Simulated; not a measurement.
ZnCl3: results and run times by method

ZnCl3 has 4 atoms, and is taken here as neutral and with spin multiplicity 2. A geometry optimisation at the B3LYP/def2-SVP level (85 basis functions) finished in 58 s, on 2 threads of an Intel Xeon 6975P-C (Granite Rapids). Every run below took under a minute.

Neighbour distances at the start: Zn–Cl 2.16 Å, Cl–Cl 2.06 Å. No bond of normal length joins ZnCl and Cl2, which come within 3.43 Å. Geometry optimisation, run with an electronic-structure code. Settings: def2-SVP (85 functions); unrestricted. B3LYP took 58 s on 2 threads of an Intel Xeon 6975P-C (Granite Rapids). Result: energy −3159.46626 hartree, dipole 1.07 D.

Neighbour distances at the start: Zn–Cl 2.13 Å, Cl–Cl 2.06 Å. No bond of normal length joins ZnCl and Cl2, which come within 3.43 Å. Geometry optimisation, computed with an electronic-structure code. Settings: def2-SVP (85 functions); unrestricted. r²SCAN-D4 took 54 s on 4 threads of an Arm Neoverse V1. Result: energy −3159.25054 hartree, dipole 1.19 D.

The B3LYP run was launched with:
    dft run input.yaml --threads 2 --pin off --max-ram 3072MiB --backend cpu --events-out ev --progress --plain --runs-dir out

Times are wall-clock times, each measured once on a host shared with other jobs, which makes it rough. The program was a development build of December 2026, and later builds may differ in speed. Unless noted, its times include a search for a lower state from other starts. The results hold for the settings shown, and need not be converged.
